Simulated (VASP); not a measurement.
# What LDA and r²SCAN cost for HfCd

The system is a crystal of composition HfCd. A relaxation of cell and atoms at the r²SCAN level (4 atoms, 16×16×6 k mesh) needed 54 min in VASP, with 1 MPI rank on an Intel Xeon.

Starting cell: 4 atoms, space group P4/nmm, edges of 3.047, 3.047 and 9.162 Å, angles of 90°, 21.27 Å³ per atom. Relaxations of cell and atoms, computed with VASP 6.6.1. Settings: no spin polarisation.

| Method | Basis | k mesh | Relaxed volume (Å³/atom) | Gap (eV) | Wall time | Hardware |
| --- | --- | --- | --- | --- | --- | --- |
| LDA | PAW (Cd, Hf_pv), 600 eV | 8×8×3 | 19.91 | none | 10 min | 1 MPI rank, Intel Xeon Platinum 8259CL (Cascade Lake) |
| PBEsol | PAW (Cd, Hf_pv), 500 eV | 10×10×4 | 20.66 | none | 8.2 min | 1 MPI rank, Intel Xeon |
| r²SCAN | PAW (Cd, Hf_pv), 550 eV | 16×16×6 | 21.29 | none | 54 min | 1 MPI rank, Intel Xeon |

No ratio to LDA is drawn for r²SCAN, since the runs differ in hardware and settings. The time of r²SCAN includes a first relaxation with PBE, which took 20 min.

Each step of the r²SCAN run was launched with `mpirun -np 1 vasp_std > vasp.out`.

Each time is the wall time of a single run on a shared host, where other jobs can slow it. Results belong to these settings; their convergence is not shown here.
